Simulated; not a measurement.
# How long does r²SCAN take for C4H3BF2?

C4H3BF2 (SMILES FC1=CC=C(F)B1) has 10 atoms, and is taken here as neutral and with spin multiplicity 1. A run at the r²SCAN-D4/def2-SVP level (113 basis functions) needed 2.2 s, on 2 threads of an Arm Neoverse V2. Every run below took under ten seconds.

Neighbour distances include: C–F 1.35 Å, C–C 1.34 to 1.48 Å, B–C 1.57 to 1.58 Å, C–H 1.08 Å. Single points, run with an electronic-structure code. Hardware for each run: 2 threads of an Arm Neoverse V2.
- r²SCAN-D4 (def2-SVP, 113 functions; no search from other starts): 2.2 s; energy −378.19650 hartree, HOMO–LUMO gap 1.25 eV
- HF (STO-3G, 38 functions): 0.18 s; energy −371.73368 hartree

No cost ratio is given, since the runs differ in settings.

The r²SCAN-D4/def2-SVP run was launched with `dft run input.yaml --threads 2 --pin off --max-ram 5220MiB --events-out events.jsonl --progress --plain --runs-dir runs`.

Each time is the wall time of a single run on a host shared with other jobs, which makes it rough. The program was a development build of December 2026, and later builds may differ in speed. Unless noted, its times include a search for a lower state from other starts. The results hold for the settings shown, and need not be converged.
